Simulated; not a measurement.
Timings for TiGa15As16: PBE, HSE06 and more

The system is a supercell of composition TiGa15As16 with a charge of −1 per cell. A run at the HSE06 level (32 atoms, 1×1×1 shifted k mesh) finished in 53 s, on one NVIDIA H100 GPU and 2 threads of an AMD EPYC 7R13 (Zen 3), building on an earlier run. Every run below took under five minutes.

Cell: 32 atoms, edges of 9.812 Å, angles of 109.5°, 22.72 Å³ per atom. Single points with forces, computed with an electronic-structure code. Settings: a 1×1×1 shifted k mesh; spin-polarised; total moment held. Hardware for each run: one NVIDIA H100 GPU and 2 threads of an AMD EPYC 7R13 (Zen 3).

Method  Basis                         Gap (eV)  Largest force (eV/Å)  Net moment (μB)  Wall time  Notes
PBE     PAW (an earlier set), 550 eV  0.61      0.007                 2.00             2.8 s
r²SCAN  PAW (an earlier set), 500 eV  1.00      0.311                 2.00             5.3 s
HSE06   PAW (an earlier set), 420 eV  –         0.474                 –                53 s       started from an earlier run; also populations, field gradients and analysis of states

No ratio to PBE is drawn for r²SCAN or HSE06, since the runs differ in settings. At one k point in this cell, the results of HSE06 may be off.

Another structure of this composition, at the start: 32 atoms, edges of 9.814 Å, angles of 109.5°, 22.74 Å³ per atom. Relaxation of the atoms, run with an electronic-structure code. Further output: populations and fields on a grid. Settings: plane waves to 500 eV with PAW; a 2×2×2 shifted k mesh; spin-polarised. r²SCAN took 2.9 min on 8 threads of an Intel Xeon Platinum 8488C (Sapphire Rapids). Result: gap 0.78 eV, net moment 2.00 μB.

The r²SCAN (relaxation) run was launched with:
    dft run input.yaml --threads 8 --pin off --max-ram 20480MiB --backend cpu --events-out ev --progress --plain --runs-dir out

Each time is the wall time of a single run on a shared host, where other jobs can slow it. Other jobs may have used the GPU too. The times of the program are those of a development build of December 2026. With spin, its times can include a search for a lower state. Gaps lie between the cell's highest filled and lowest empty level on the k mesh. The 1×1×1 mesh is coarse, and a denser one would cost more. Some runs may not have reached the lowest state. The results hold for the settings shown, and need not be converged.
